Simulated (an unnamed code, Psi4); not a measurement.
BH5O: results and run times by method

BH5O has 7 atoms, and is taken here as neutral and with spin multiplicity 3, which need not be its ground state.

Neighbour distances: B–O 1.70 Å, O–H 0.96 Å, B–H 1.18 to 1.19 Å. Single points, computed with the unnamed code. Settings: STO-3G (15 functions); unrestricted. Each run used 1 thread of an Arm Neoverse V2.

Method    Energy (hartree)  Correlation energy (hartree)  Wall time  Notes
PBE       −101.18883        –                             1.8 s
revPBE    −101.29901        –                             1.8 s
r²SCAN    −101.26438        –                             3.9 s
HF        −100.66677        –                             0.10 s
B3LYP     −101.31374        –                             2.0 s
PBE0      −101.19101        –                             1.8 s
ωB97M-V   −101.26521        –                             29 s
B2PLYP    −101.11315        –                             3.3 s      2 frozen orbitals
MP2       −100.74436        −0.07759                      0.14 s     2 frozen orbitals
RPA@PBE   −100.88998        −0.26799                      3.3 s      2 frozen orbitals
CCSD(T)   −100.78434        −0.11757                      0.26 s     2 frozen orbitals
CCSDT     −100.78722        −0.12045                      0.90 s     2 frozen orbitals
CCSDT(Q)  −100.78731        −0.12054                      1.1 s      2 frozen orbitals
CCSDTQ    −100.78736        −0.12059                      50 s       2 frozen orbitals
full CI   −100.78735        –                             22 s       2 frozen orbitals

No ratio to PBE is drawn for the higher levels, because of different settings or searches for a lower state. CCSDTQ lies 3.02 millihartree below CCSD(T). The T1 diagnostic reaches 0.060, so coupled cluster is less dependable here than usual.

The geometry is the same as above. Single points, run with Psi4 1.11. Settings: aug-cc-pVDZ (91 functions); unrestricted.

Method  Energy (hartree)  Correlation energy (hartree)  Dipole (D)  Notes
HF      −102.19352        –                             4.12
MP2     −102.51695        −0.32343                      –           2 frozen orbitals
MP3     −102.53545        −0.34193                      –           2 frozen orbitals
CCSD    −102.54683        −0.35331                      –           2 frozen orbitals

MP2 gives 92 % of the correlation energy of CCSD. The T1 diagnostic reaches 0.060, so coupled cluster is less dependable here than usual.

The CCSD/aug-cc-pVDZ run was launched with:
    python calc.py

Times are wall-clock times, each measured once on a host shared with other jobs, which makes it rough. The times of the unnamed code are those of a development build of December 2026. Unless noted, its times include a search for a lower state from other starts. The results hold for the settings shown, and need not be converged.
